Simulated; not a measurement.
# What r²SCAN and CCSD(T) cost for C4H10OS

C4H10OS (SMILES OCCCCS) has 16 atoms, and is taken here as neutral and with spin multiplicity 1. A run at the CCSD(T)/def2-SVP level (138 basis functions) finished in 6.0 s, on 4 threads of an AMD EPYC 9R45 (Zen 5).

Neighbour distances include: C–S 1.84 Å, C–O 1.41 Å, C–C 1.53 Å, S–H 1.35 Å. Single points, computed with an electronic-structure code. Each one ran with 4 threads of an AMD EPYC 9R45 (Zen 5).
- MP2 (def2-TZVPP, 337 functions; 10 frozen orbitals): 2.6 s; energy −630.90134 hartree, correlation energy −1.11906 hartree
- CCSD(T) (def2-SVP, 138 functions; 10 frozen orbitals): 6.0 s; energy −630.37379 hartree, correlation energy −0.99475 hartree

No ratio is drawn from the two times, since the runs differ in settings.

Another geometry was used too. Neighbour distances include: C–S 1.83 Å, C–O 1.41 Å, C–C 1.52 to 1.53 Å, S–H 1.33 Å. Single point, computed with an electronic-structure code. Settings: def2-SVP (138 functions); no search from other starts. r²SCAN-D4 took 0.58 s on 4 threads of an AMD EPYC 9R45 (Zen 5). Result: energy −631.38693 hartree.

The CCSD(T)/def2-SVP run was launched with `dft run input.yaml --threads 4 --pin off --max-ram 7830MiB --events-out events.jsonl --progress --plain --runs-dir runs`.

Times are wall-clock times, each measured once on a host shared with other jobs, which makes it rough. The program was a development build of December 2026, and later builds may differ in speed. Unless noted, its times include a search for a lower state from other starts. Results belong to these settings; their convergence is not shown here.
